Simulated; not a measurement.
How long does CCSD(T) take for C3H7BFN?

C3H7BFN (SMILES N=CBCCF) has 13 atoms, and is taken here as neutral and with spin multiplicity 1. A run at the CCSD(T)/def2-TZVPP level (284 basis functions) took 5.3 min, on 4 threads of an Intel Xeon Platinum 8375C (Ice Lake). Every run below took under ten minutes.

Neighbour distances include: C–F 1.39 Å, C–N 1.28 Å, C–C 1.51 Å, B–C 1.56 to 1.57 Å. Single points, run with an electronic-structure code. Hardware for each run: 4 threads of an Intel Xeon Platinum 8375C (Ice Lake).

Method     Basis                       Energy (hartree)  Correlation energy (hartree)  HOMO–LUMO gap (eV)  Dipole (D)  Wall time  Notes
LDA        def2-TZVPP (284 functions)  −295.56960        –                             2.34                –           2.3 s
BLYP-D4    def2-TZVPP (284 functions)  −297.97545        –                             2.62                –           2.9 s
B97M-V     def2-TZVPP (284 functions)  −298.02244        –                             3.30                –           8.0 s
r²SCAN-D4  def2-TZVPP (284 functions)  −297.88986        –                             3.05                3.09        6.0 s      also forces
BHLYP-D4   def2-TZVPP (284 functions)  −297.90843        –                             7.65                –           4.4 s
HSE06-D4   def2-TZVPP (284 functions)  −297.70149        –                             4.26                –           5.5 s
PBE0-D4    def2-TZVPP (284 functions)  −297.71787        –                             5.06                –           4.2 s
B2PLYP     def2-TZVPP (284 functions)  −297.82158        –                             –                   –           10 s       6 frozen orbitals
MP2        def2-QZVPP (552 functions)  −297.47020        −1.12221                      –                   –           48 s       6 frozen orbitals
RPA@PBE    def2-TZVPP (284 functions)  −297.97441        −1.70139                      –                   –           10 s       6 frozen orbitals
CCSD(T)    def2-TZVPP (284 functions)  −297.46863        −1.13391                      –                   –           5.3 min    6 frozen orbitals

At the same numerical settings on the same kind of machine, B2PLYP/def2-TZVPP took about 4.3 times as long as LDA/def2-TZVPP, RPA@PBE/def2-TZVPP about 4.3 times and CCSD(T)/def2-TZVPP about 140 times. No ratio to LDA/def2-TZVPP is drawn for r²SCAN-D4/def2-TZVPP or MP2/def2-QZVPP, since the runs differ in settings.

The CCSD(T)/def2-TZVPP run was launched with:
    dft run in.yaml --threads 4 --pin off --events-out ev --progress --plain --max-ram 10444MiB

Each time is the wall time of a single run on a shared host, where other jobs can slow it. The program was a development build of December 2026, and later builds may differ in speed. Unless noted, its times include a search for a lower state from other starts. The results hold for the settings shown, and need not be converged.
